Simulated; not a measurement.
What r²SCAN and HSE06 cost for GaP

The system is a periodic cell of composition GaP. A run at the HSE06 level (96 atoms, 1×1×1 k mesh) needed 92 s, on one NVIDIA H100 GPU and 4 threads of an AMD EPYC 7R13 (Zen 3).

Cell: 96 atoms, space group P6_3mc, edges of 11.488, 13.283 and 12.643 Å, angles of 90°, 20.10 Å³ per atom. Single points with forces, populations and analysis of states, computed with an electronic-structure code. Settings: a 1×1×1 k mesh; no spin polarisation. Each one ran with one NVIDIA H100 GPU and 4 threads of an AMD EPYC 7R13 (Zen 3).

Method  Basis        Gap (eV)  Largest force (eV/Å)  Wall time  Notes
r²SCAN  PAW, 500 eV  1.75      0.043                 12 s
HSE06   PAW, 420 eV  2.22      0.034                 92 s       also fields on a grid

No cost ratio is given, since the runs differ in settings.

The HSE06 run was launched with:
    dft run in.yaml --threads 4 --pin off --max-ram 42750MiB --runs-dir r --events-out ev --progress --plain --backend cuda --devices 0, --max-vram 37GiB

Times are wall-clock times, each measured once on a shared host, where other jobs can slow it. Other jobs may have used the GPU too. The times of the program are those of a development build of December 2026. Gaps are read on the k mesh, which can miss the band edges. The results hold for the settings shown, and need not be converged.
